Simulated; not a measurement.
# The cost of calculations on C3H6CuNS2

C3H6CuNS2 has 13 atoms, and is taken here with a charge of −1 and with spin multiplicity 2. A run at the PBE0-D4/def2-TZVPD level (342 basis functions) finished in 29 s, on 4 threads of an Intel Xeon Platinum 8488C (Sapphire Rapids).

Neighbour distances include: Cu–S 2.21 Å, Cu–N 1.81 Å, C–S 1.61 to 1.83 Å, C–N 1.19 Å. Single points, computed with an electronic-structure code. Settings: def2-TZVPD (342 functions); unrestricted; no search from other starts. Each run used 4 threads of an Intel Xeon Platinum 8488C (Sapphire Rapids).

| Method | Energy (hartree) | Wall time | Notes |
| --- | --- | --- | --- |
| BLYP-D4 | −2609.81135 | 22 s | started from an earlier run |
| PBE-D4 | −2608.96917 | 17 s | started from an earlier run |
| PBE0-D4 | −2609.02442 | 29 s |  |

No ratio to PBE-D4 is drawn for PBE0-D4, since the runs differ in settings. The highest filled level lies above zero in at least one run, where the extra charge is then held only by the finite basis.

The PBE0-D4 run was launched with `dft run in.yaml --threads 4 --pin off --events-out ev --progress --plain --max-ram 4787MiB`.

Times are wall-clock times, each measured once on a host shared with other jobs, which makes it rough. The program was a development build of December 2026, and later builds may differ in speed. The results hold for the settings shown, and need not be converged.
